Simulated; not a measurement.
# The cost of calculations on C4H8F2S

C4H8F2S (SMILES CC(S)C(C)(F)F) has 15 atoms, and is taken here as neutral and with spin multiplicity 1. A run at the CCSD(T)/def2-SVP level (142 basis functions) needed 26 s, on 4 threads of an Arm Neoverse V2.

Neighbour distances include: C–S 1.84 Å, C–F 1.37 to 1.38 Å, C–C 1.51 to 1.54 Å, S–H 1.35 Å. Single points, run with an electronic-structure code. Each run used 4 threads of an Arm Neoverse V2.

| Method | Basis | Energy (hartree) | Correlation energy (hartree) | HOMO–LUMO gap (eV) | Dipole (D) | Wall time | Notes |
| --- | --- | --- | --- | --- | --- | --- | --- |
| PBE0 | def2-SVPD (217 functions) | −754.25531 | – | 7.36 | 0.96 | 5.7 s | also forces |
| MP2 | def2-TZVPP (340 functions) | −754.07390 | −1.36531 | – | – | 7.5 s | 11 frozen orbitals |
| CCSD(T) | def2-SVP (142 functions) | −753.31511 | −1.16406 | – | – | 26 s | 11 frozen orbitals |

No ratio to PBE0/def2-SVPD is drawn for MP2/def2-TZVPP or CCSD(T)/def2-SVP, since the runs differ in settings.

Another geometry was used too. Neighbour distances include: C–S 1.83 Å, C–F 1.37 Å, C–C 1.52 to 1.54 Å, S–H 1.33 Å. Single point, run with an electronic-structure code. Settings: def2-SVP (142 functions); no search from other starts. r²SCAN-D4 took 1.7 s on 4 threads of an Arm Neoverse V2. Result: energy −754.53565 hartree.

The CCSD(T)/def2-SVP run was launched with `dft run input.yaml --threads 4 --pin off --max-ram 7830MiB --events-out events.jsonl --progress --plain --runs-dir runs`.

Each time is the wall time of a single run on a shared host, where other jobs can slow it. The times of the program are those of a development build of December 2026. Unless noted, its times include a search for a lower state from other starts. Results belong to these settings; their convergence is not shown here.
